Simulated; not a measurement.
# The cost of calculations on CH3ClOSi2

CH3ClOSi2 has 8 atoms, and is taken here as neutral and with spin multiplicity 1. A run at the CCSD(T)/def2-TZVPP level (230 basis functions) needed 1.8 min, on 2 threads of an AMD EPYC 9R14 (Zen 4). Every run below took under five minutes.

Neighbour distances include: Si–Cl 2.04 Å, Si–Si 2.67 Å, Si–C 1.92 to 1.95 Å, C–O 1.19 Å. Single points, run with an electronic-structure code. Each one ran with 2 threads of an AMD EPYC 9R14 (Zen 4).

| Method | Basis | Energy (hartree) | Correlation energy (hartree) | HOMO–LUMO gap (eV) | Dipole (D) | Wall time | Notes |
| --- | --- | --- | --- | --- | --- | --- | --- |
| BLYP-D4 | def2-TZVPP (230 functions) | −1154.35178 | – | 1.74 | – | 2.4 s |  |
| revPBE-D4 | def2-TZVPP (230 functions) | −1154.15167 | – | 1.72 | – | 2.3 s |  |
| B97M-V | def2-TZVPP (230 functions) | −1154.07170 | – | 2.14 | – | 8.0 s |  |
| r²SCAN-D4 | def2-TZVPP (230 functions) | −1154.21771 | – | 1.99 | 1.96 | 5.5 s | also forces |
| CAM-B3LYP-D4 | def2-TZVPP (230 functions) | −1154.33417 | – | 6.04 | – | 4.7 s |  |
| HSE06-D4 | def2-TZVPP (230 functions) | −1153.81549 | – | 2.91 | – | 4.2 s |  |
| PBE0-D4 | def2-TZVPP (230 functions) | −1153.84149 | – | 3.68 | – | 3.9 s |  |
| PBE-QIDH | def2-TZVPP (230 functions) | −1153.55122 | – | – | – | 7.5 s | 17 frozen orbitals |
| MP2 | def2-QZVPP (414 functions) | −1152.76668 | −0.87144 | – | – | 26 s | 17 frozen orbitals |
| RPA@PBE | def2-TZVPP (230 functions) | −1153.13138 | −1.34975 | – | – | 6.5 s | 17 frozen orbitals |
| CCSD(T) | def2-TZVPP (230 functions) | −1152.75349 | −0.89371 | – | – | 1.8 min | 17 frozen orbitals |

On like hardware and at like settings, PBE-QIDH/def2-TZVPP took about 3.2 times as long as BLYP-D4/def2-TZVPP, RPA@PBE/def2-TZVPP about 2.8 times and CCSD(T)/def2-TZVPP about 45 times. No ratio to BLYP-D4/def2-TZVPP is drawn for r²SCAN-D4/def2-TZVPP or MP2/def2-QZVPP, since the runs differ in settings.

The CCSD(T)/def2-TZVPP run was launched with `dft run in.yaml --threads 2 --pin off --events-out ev --progress --plain --max-ram 4352MiB`.

Times are wall-clock times, each measured once on a host shared with other jobs, which makes it rough. The program was a development build of December 2026, and later builds may differ in speed. Unless noted, its times include a search for a lower state from other starts. Results belong to these settings; their convergence is not shown here.
